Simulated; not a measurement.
# Timings for C50H42S10: PBE, PBE0 and more

C50H42S10 has 102 atoms, and is taken here with a charge of −1 and with spin multiplicity 2. A run at the PBE0-D4/def2-SVP level (1090 basis functions) finished in 24 s, on one NVIDIA H100 GPU and 11 threads of an AMD EPYC 7R13 (Zen 3). Every run below took under a minute.

Neighbour distances: C–S 1.73 to 1.76 Å, C–C 1.38 to 1.50 Å, C–H 1.10 to 1.11 Å. Single points, run with an electronic-structure code. Settings: def2-SVP (1090 functions); unrestricted; no search from other starts; density fitting. Each one ran with one NVIDIA H100 GPU and 11 threads of an AMD EPYC 7R13 (Zen 3).
- PBE-D4 (started from an earlier run): 9.5 s; energy −5906.05427 hartree
- LC-ωPBE (started from an earlier run): 46 s; energy −5907.39691 hartree
- PBE0-D4: 24 s; energy −5906.51995 hartree

No ratio to PBE-D4 is drawn for LC-ωPBE or PBE0-D4, because of different settings or a start from an earlier run. ⟨S²⟩ of the unrestricted determinant reaches 1.10, against 0.75 for a pure spin state.

The PBE0-D4 run was launched with `dft run in.yaml --threads 11 --pin off --events-out ev --progress --plain --max-ram 174080MiB --backend cuda --devices 0, --max-vram 75GiB`.

Each time is the wall time of a single run on a shared host, where other jobs can slow it. The program was a development build of December 2026, and later builds may differ in speed. Results belong to these settings; their convergence is not shown here.
